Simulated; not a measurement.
# Zn9H24O9: results and run times by method

Zn9H24O9 has 42 atoms, and is taken here as neutral and with spin multiplicity 3, which need not be its ground state. A run at the PBE0-D4/def2-SVP level (525 basis functions) took 13 s, on one NVIDIA H100 GPU and 2 threads of an AMD EPYC 7R13 (Zen 3).

Neighbour distances: Zn–Zn 2.68 Å, Zn–O 1.96 to 2.25 Å, Zn–H 1.54 to 1.87 Å, O–H 0.97 to 1.11 Å. Single points, run with an electronic-structure code. Settings: def2-SVP (525 functions); unrestricted; no search from other starts; density fitting. Each run used one NVIDIA H100 GPU and 2 threads of an AMD EPYC 7R13 (Zen 3).

| Method | Energy (hartree) | Wall time | Notes |
| --- | --- | --- | --- |
| PBE-D4 | −16700.14576 | 9.5 s | started from an earlier run |
| PBE0-D4 | −16700.37561 | 13 s |  |

No cost ratio is given, since the runs differ in settings.

The PBE0-D4 run was launched with `dft run in.yaml --threads 2 --pin off --events-out ev --progress --plain --max-ram 32768MiB --backend cuda --devices 0, --max-vram 18GiB`.

Times are wall-clock times, each measured once on a shared host, where other jobs can slow it. Other jobs may have used the GPU too. The times of the program are those of a development build of December 2026. The results hold for the settings shown, and need not be converged.
